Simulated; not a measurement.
# Timings for BaSrBr4: PBEsol and r²SCAN

The system is a crystal of composition BaSrBr4. A relaxation of cell and atoms at the r²SCAN+rVV10 level (6 atoms, 4×6×4 k mesh) needed 2.8 min, on 2 threads of an Arm Neoverse V2. Every run below took under five minutes.

Starting cell: 6 atoms, space group P2/m, edges of 6.374, 4.683 and 8.155 Å, angles of 90°, 91° and 90°, 40.56 Å³ per atom. Relaxation of cell and atoms, computed with an electronic-structure code. Further output: fields on a grid. Settings: plane waves to 500 eV with PAW; a 4×6×4 k mesh; no spin polarisation. r²SCAN+rVV10 took 2.8 min on 2 threads of an Arm Neoverse V2. Result: relaxed volume 38.97 Å³/atom, gap 4.70 eV.

Starting cell: 6 atoms, space group P2/m, edges of 6.946, 4.342 and 7.582 Å, angles of 90°, 90.2° and 90°, 38.11 Å³ per atom. Relaxation of cell and atoms, computed with an electronic-structure code. Settings: plane waves to 420 eV with PAW; a 4×6×4 k mesh; no spin polarisation. PBEsol took 58 s on 2 threads of an Arm Neoverse V2. Result: relaxed volume 40.56 Å³/atom, gap 4.31 eV.

The r²SCAN+rVV10 run was launched with `dft run input.yaml --threads 2 --pin off --max-ram 2211MiB --backend cpu --events-out ev --progress --plain --runs-dir out`.

Each time is the wall time of a single run on a host shared with other jobs, which makes it rough. The times of the program are those of a development build of December 2026. Gaps are read on the k mesh, which can miss the band edges. Results belong to these settings; their convergence is not shown here.
